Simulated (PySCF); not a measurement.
# What KT2 and PBE0 cost for C2H4B2Cl2F2

C2H4B2Cl2F2 (SMILES FB(F)CCB(Cl)Cl) has 12 atoms, and is taken here as neutral and with spin multiplicity 1. An NMR calculation at the PBE0/pcSseg-1 level (170 basis functions) finished in 15 s in PySCF, on 1 thread of an Arm Neoverse V2.

Neighbour distances include: B–Cl 1.75 to 1.76 Å, B–F 1.32 to 1.33 Å, C–C 1.53 Å, B–C 1.56 to 1.57 Å. NMR calculations, run with PySCF 2.14.0 (with in-house routines). Settings: density fitting. Hardware for each run: 1 thread of an Arm Neoverse V2.

| Method | Basis | Mean C shielding (ppm) | Mean H shielding (ppm) | HOMO–LUMO gap (eV) | Wall time | Notes |
| --- | --- | --- | --- | --- | --- | --- |
| KT2 | pcSseg-2 (358 functions) | 162.5 | 29.69 | 5.41 | 71 s |  |
| PBE0 | pcSseg-1 (170 functions) | 166.7 | 29.75 | 7.78 | 15 s | continuum solvent, methanol |

No cost ratio is given, since the runs differ in settings.

Times are wall-clock times, each measured once on a host shared with other jobs, which makes it rough. Results belong to these settings; their convergence is not shown here.
